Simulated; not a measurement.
Timings for WSe2: PBE, HSE06 and more

The system is a crystal of composition WSe2. A run at the HSE06 level (3 atoms, 6×6×6 k mesh) needed 2.0 min, on 2 threads of an AMD EPYC 9R45 (Zen 5).

Cell: 3 atoms, space group R-3m, edges of 6.769 Å, angles of 28.1°, 20.26 Å³ per atom. Single points with forces and stress, run with an electronic-structure code. Settings: no spin polarisation.

Method  Basis        k mesh    Gap (eV)  Pressure (GPa)  Largest force (eV/Å)  Wall time  Hardware                          Notes
PBE     PAW, 420 eV  6×6×6     none      3.2             0.299                 1.6 s      4 threads, Arm Neoverse N1
r²SCAN  PAW, 500 eV  10×10×10  none      1.4             0.075                 5.9 s      2 threads, AMD EPYC 9R45 (Zen 5)  also bands on a path and fields on a grid
HSE06   PAW, 420 eV  6×6×6     none      −1.1            0.222                 2.0 min    2 threads, AMD EPYC 9R45 (Zen 5)  also bands on a path
PBE0    PAW, 420 eV  6×6×6     none      −1.2            0.206                 43 s       2 threads, AMD EPYC 9R45 (Zen 5)

No ratio to PBE is drawn for r²SCAN, HSE06 or PBE0, since the runs differ in hardware or settings.

Starting cell: 3 atoms, space group R-3m, edges of 6.663 Å, angles of 28.2°, 19.49 Å³ per atom. Relaxations of cell and atoms, run with an electronic-structure code. Settings: an 8×8×8 k mesh; no spin polarisation. Each run used 2 threads of an AMD EPYC 9R45 (Zen 5).

Method        Basis        Relaxed volume (Å³/atom)  Gap (eV)  Wall time
PBE-D4        PAW, 420 eV  19.35                     none      4.1 s
r²SCAN+rVV10  PAW, 500 eV  20.26                     none      37 s

No cost ratio is given, since the runs differ in settings.

The HSE06 run was launched with:
    dft run input.yaml --threads 2 --pin off --max-ram 2211MiB --backend cpu --events-out ev --progress --plain --runs-dir out

Times are wall-clock times, each measured once on a shared host, where other jobs can slow it. The times of the program are those of a development build of December 2026. Results belong to these settings; their convergence is not shown here.
